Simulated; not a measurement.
# Timings for MgSiPH4F: HF and r²SCAN

MgSiPH4F has 8 atoms, and is taken here as neutral and with spin multiplicity 1. A run at the r²SCAN-D4/def2-SVP level (88 basis functions) took 1.8 s, on 2 threads of an Arm Neoverse V1. Every run below took under ten seconds.

Neighbour distances include: Si–P 2.26 Å, Mg–Si 2.70 Å, Si–F 1.67 Å, Mg–F 2.43 Å. Single points, run with an electronic-structure code. Hardware for each run: 2 threads of an Arm Neoverse V1.
- r²SCAN-D4 (def2-SVP, 88 functions; no search from other starts): 1.8 s; energy −932.65861 hartree
- HF (STO-3G, 36 functions): 0.14 s; energy −919.90683 hartree

No ratio is drawn from the two times, since the runs differ in settings.

The r²SCAN-D4/def2-SVP run was launched with `dft run input.yaml --threads 2 --pin off --max-ram 4350MiB --events-out events.jsonl --progress --plain --runs-dir runs`.

Each time is the wall time of a single run on a shared host, where other jobs can slow it. The times of the program are those of a development build of December 2026. Unless noted, its times include a search for a lower state from other starts. Results belong to these settings; their convergence is not shown here.
